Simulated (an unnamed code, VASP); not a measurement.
# Timings for Mg31O33: HSE06

The system is a supercell of composition Mg31O33 with a charge of −1 per cell. A run at the HSE06 level (64 atoms, 1×1×1 shifted k mesh) finished in 30 s in the unnamed code, on one NVIDIA GB300 GPU and 8 threads of an Arm Neoverse V2.

Cell: 64 atoms, edges of 8.429 Å, angles of 90°, 9.36 Å³ per atom. Single point with forces, populations and analysis of states, computed with the unnamed code. Settings: plane waves to 420 eV with PAW; a 1×1×1 shifted k mesh; spin-polarised; symmetry off. HSE06 took 30 s on one NVIDIA GB300 GPU and 8 threads of an Arm Neoverse V2. Result: gap 3.55 eV, largest force 0.101 eV/Å, net moment 3.00 μB.

Cell: 64 atoms, edges of 8.429 Å, angles of 90°, 9.36 Å³ per atom. Its atoms' positions may differ from those above. Single point with forces, stress and populations, run with VASP 6.6.1. Settings: plane waves to 520 eV with PAW (Mg, O); a 1×1×1 shifted k mesh; spin-polarised; symmetry off; total moment held; PBEsol. Result: largest force 0.120 eV/Å, net moment 1.00 μB.

The HSE06 run was launched with `dft run in.yaml --threads 8 --pin off --max-ram 118750MiB --runs-dir r --events-out ev --progress --plain --backend cuda --devices 0,`.

Times are wall-clock times, each measured once on a shared host, where other jobs can slow it. Other jobs may have used the GPU too. The times of the unnamed code are those of a development build of December 2026. With spin, its times can include a search for a lower state. Gaps lie between the cell's highest filled and lowest empty level on the k mesh. The 1×1×1 mesh is coarse, and a denser one would cost more. Results belong to these settings; their convergence is not shown here.
